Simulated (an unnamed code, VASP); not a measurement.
# ZrB at 8 levels of theory: results, times and hardware

The system is a periodic cell of composition ZrB. A run at the HSE06 level (2 atoms, 4×4×5 k mesh) needed 26 s in the unnamed code, on one NVIDIA H100 GPU and 2 threads of an AMD EPYC 7R13 (Zen 3).

Cell: 2 atoms, edges of 3.306, 3.355 and 2.943 Å, angles of 90°, 16.32 Å³ per atom. Single points with forces and stress, computed with the unnamed code. Settings: no spin polarisation.

| Method | Basis | k mesh | Gap (eV) | Pressure (GPa) | Largest force (eV/Å) | Wall time | Hardware | Notes |
| --- | --- | --- | --- | --- | --- | --- | --- | --- |
| PBE | all-electron LAPW | 5×5×5 | none | −16.4 | 0.275 | 9.5 s | 1 thread, Intel Xeon at 2.5 GHz (Skylake/Cascade Lake) |  |
| r²SCAN | PAW, 500 eV | 8×8×9 | none | −16.4 | 0.182 | 19 s | 2 threads, Intel Xeon at 2.5 GHz (Skylake/Cascade Lake) | also bands on a path and band characters |
| HF | PAW, 420 eV | 4×4×5 | none | −9.4 | 0.583 | 46 s | 1 × NVIDIA H100 + 2 threads, AMD EPYC 7R13 (Zen 3) | also fields on a grid |
| HSE06 | PAW, 420 eV | 4×4×5 | none | −17.6 | 0.232 | 26 s | 1 × NVIDIA H100 + 2 threads, AMD EPYC 7R13 (Zen 3) | also bands on a path and fields on a grid |
| r²SCAN0 | PAW, 500 eV | 4×4×5 | none | −17.4 | 0.329 | 15 s | 1 × NVIDIA H100 + 2 threads, AMD EPYC 7R13 (Zen 3) |  |
| r²SCAN50 | PAW, 500 eV | 4×4×5 | none | −18.9 | 0.337 | 29 s | 1 × NVIDIA H100 + 2 threads, AMD EPYC 7R13 (Zen 3) |  |

No ratio to PBE is drawn for the higher levels, since the runs differ in hardware and settings.

The starting cell is the same as above. Relaxations of cell and atoms, run with the unnamed code. Settings: plane waves to 420 eV with PAW; no spin polarisation.

| Method | k mesh | Relaxed volume (Å³/atom) | Gap (eV) | Wall time | Hardware |
| --- | --- | --- | --- | --- | --- |
| PBEsol | 8×8×9 | 13.32 | none | 49 s | 2 threads, Intel Xeon at 2.5 GHz (Skylake/Cascade Lake) |
| HSE06 | 4×4×5 | 13.43 | none | 1.8 min | 1 × NVIDIA H100 + 2 threads, AMD EPYC 7R13 (Zen 3) |

No cost ratio is given, since the runs differ in hardware and settings.

The cell is the same as at the start above. Single points with forces and stress, computed with VASP 6.6.1.

| Method | Basis | k mesh | Gap (eV) | Pressure (GPa) | Largest force (eV/Å) | Hardware | Notes |
| --- | --- | --- | --- | --- | --- | --- | --- |
| PBE | PAW (B, Zr_sv), 520 eV | 6×6×6 | none | −16.1 | 0.131 | 1 MPI rank, AMD EPYC 9R45 (Zen 5) | no spin polarisation; also fields on a grid |
| r²SCAN+SOC | PAW (B, Zr_sv), 550 eV | 6×6×7 | – | −16.3 | 0.172 | 1 MPI rank, AMD EPYC (Zen 5) | noncollinear spin; also populations |
| HF | PAW (B, Zr_sv), 420 eV | 4×4×5 | none | −9.9 | 0.495 | 1 MPI rank, Intel Xeon | no spin polarisation; also fields on a grid |
| HSE06 | PAW (B, Zr_sv), 420 eV | 4×4×5 | none | −17.5 | 0.234 | 1 MPI rank, Intel Xeon | no spin polarisation; also fields on a grid |

Each step of the HSE06 (VASP) run was launched with `mpirun -np 1 vasp_std > vasp.out`.

Times are wall-clock times, each measured once on a shared host, where other jobs can slow it. Other jobs may have used the GPU too. The times of the unnamed code are those of a development build of December 2026. The 4×4×5 mesh is coarse, and a denser one would cost more. Results belong to these settings; their convergence is not shown here.
